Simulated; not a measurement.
# How long does r²SCAN take for C4H5FOSe?

C4H5FOSe (SMILES C=C(F)[Se]C1CO1) has 12 atoms, and is taken here as neutral and with spin multiplicity 1. A run at the r²SCAN-D4/def2-SVP level (141 basis functions) finished in 2.1 s, on 4 threads of an Arm Neoverse V1. Every run below took under ten seconds.

Neighbour distances include: C–Se 1.92 to 1.95 Å, C–F 1.34 Å, C–O 1.37 to 1.40 Å, C–C 1.32 to 1.46 Å. Single points, computed with an electronic-structure code. Each one ran with 4 threads of an Arm Neoverse V1.
- r²SCAN-D4 (def2-SVP, 141 functions; no search from other starts): 2.1 s; energy −2731.24211 hartree
- HF (STO-3G, 53 functions): 0.24 s; energy −2697.87815 hartree

No cost ratio is given, since the runs differ in settings.

The r²SCAN-D4/def2-SVP run was launched with `dft run input.yaml --threads 4 --pin off --max-ram 7830MiB --events-out events.jsonl --progress --plain --runs-dir runs`.

Times are wall-clock times, each measured once on a shared host, where other jobs can slow it. The times of the program are those of a development build of December 2026. Unless noted, its times include a search for a lower state from other starts. Results belong to these settings; their convergence is not shown here.
